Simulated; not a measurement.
# C2HSe: results and run times by method

C2HSe has 4 atoms, and is taken here with a charge of +1 and with spin multiplicity 1. A run at the CCSD(T)/def2-TZVPP level (124 basis functions) needed 14 s, on 2 threads of an Arm Neoverse V1.

Neighbour distances: C–Se 1.71 Å, C–C 1.32 Å, Se–H 1.50 Å. Single points, computed with an electronic-structure code. Settings: def2-TZVPP (124 functions). Hardware for each run: 2 threads of an Arm Neoverse V1.

| Method | Energy (hartree) | Correlation energy (hartree) | HOMO–LUMO gap (eV) | Wall time | Notes |
| --- | --- | --- | --- | --- | --- |
| PBE-D4 | −2477.39207 | – | – | 1.4 s |  |
| r²SCAN-D4 | −2477.78174 | – | – | 2.9 s |  |
| B3LYP-D4 | −2477.88491 | – | – | 1.4 s |  |
| PBE0-D4 | −2477.45907 | – | 2.83 | 1.4 s |  |
| ωB97M-V | −2477.68184 | – | – | 4.6 s |  |
| CCSD(T) | −2476.24758 | −0.57757 | – | 14 s | 11 frozen orbitals |

With matching settings and hardware, r²SCAN-D4 took about 2.0 times as long as PBE-D4, ωB97M-V about 3.2 times and CCSD(T) about 9.7 times.

The CCSD(T) run was launched with `dft run in.yaml --threads 2 --pin off --events-out ev --progress --plain --max-ram 4352MiB`.

Times are wall-clock times, each measured once on a host shared with other jobs, which makes it rough. The program was a development build of December 2026, and later builds may differ in speed. Unless noted, its times include a search for a lower state from other starts. The results hold for the settings shown, and need not be converged.
